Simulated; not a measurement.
# Timings for CH9GaSSi2: BLYP, CCSD(T) and more

CH9GaSSi2 (SMILES C[SiH2]S[SiH2][GaH2]) has 14 atoms, and is taken here as neutral and with spin multiplicity 1. A run at the CCSD(T)/def2-TZVPP level (331 basis functions) needed 15 s, on one NVIDIA H100 GPU and 2 threads of an AMD EPYC 7R13 (Zen 3). Every run below took under a minute.

Neighbour distances include: Ga–Si 2.42 Å, Si–S 2.13 to 2.16 Å, Si–C 1.88 Å, Ga–H 1.57 Å. Single points, run with an electronic-structure code. Each run used one NVIDIA H100 GPU and 2 threads of an AMD EPYC 7R13 (Zen 3).

| Method | Basis | Energy (hartree) | Correlation energy (hartree) | HOMO–LUMO gap (eV) | Dipole (D) | Wall time | Notes |
| --- | --- | --- | --- | --- | --- | --- | --- |
| BLYP-D4 | def2-TZVPP (331 functions) | −2945.69304 | – | 3.22 | – | 7.0 s |  |
| revPBE-D4 | def2-TZVPP (331 functions) | −2945.33392 | – | 3.33 | – | 6.5 s |  |
| B97M-V | def2-TZVPP (331 functions) | −2945.03630 | – | 3.70 | – | 11 s |  |
| r²SCAN-D4 | def2-TZVPP (331 functions) | −2945.53266 | – | 3.72 | 1.50 | 6.0 s | also forces |
| BHLYP-D4 | def2-TZVPP (331 functions) | −2945.60986 | – | 6.93 | – | 3.8 s |  |
| HSE06-D4 | def2-TZVPP (331 functions) | −2944.94326 | – | 4.37 | – | 4.9 s |  |
| PBE0-D4 | def2-TZVPP (331 functions) | −2944.96859 | – | 5.12 | – | 6.5 s |  |
| B2PLYP | def2-TZVPP (331 functions) | −2944.86115 | – | – | – | 6.5 s | 25 frozen orbitals |
| MP2 | def2-QZVPP (626 functions) | −2943.05626 | −1.13695 | – | – | 15 s | 25 frozen orbitals |
| RPA@PBE | def2-TZVPP (331 functions) | −2943.24095 | −1.48179 | – | – | 7.5 s | 25 frozen orbitals |
| CCSD(T) | def2-TZVPP (331 functions) | −2942.79637 | −0.94858 | – | – | 15 s | 25 frozen orbitals |

No ratio to BLYP-D4/def2-TZVPP is drawn for the higher levels, because of different settings or a GPU on a shared host.

The CCSD(T)/def2-TZVPP run was launched with `dft run in.yaml --threads 2 --pin off --events-out ev --progress --plain --max-ram 32768MiB --backend cuda --devices 0, --max-vram 18GiB`.

Each time is the wall time of a single run on a host shared with other jobs, which makes it rough. Other jobs may have used the GPU too. The program was a development build of December 2026, and later builds may differ in speed. Unless noted, its times include a search for a lower state from other starts. The results hold for the settings shown, and need not be converged.
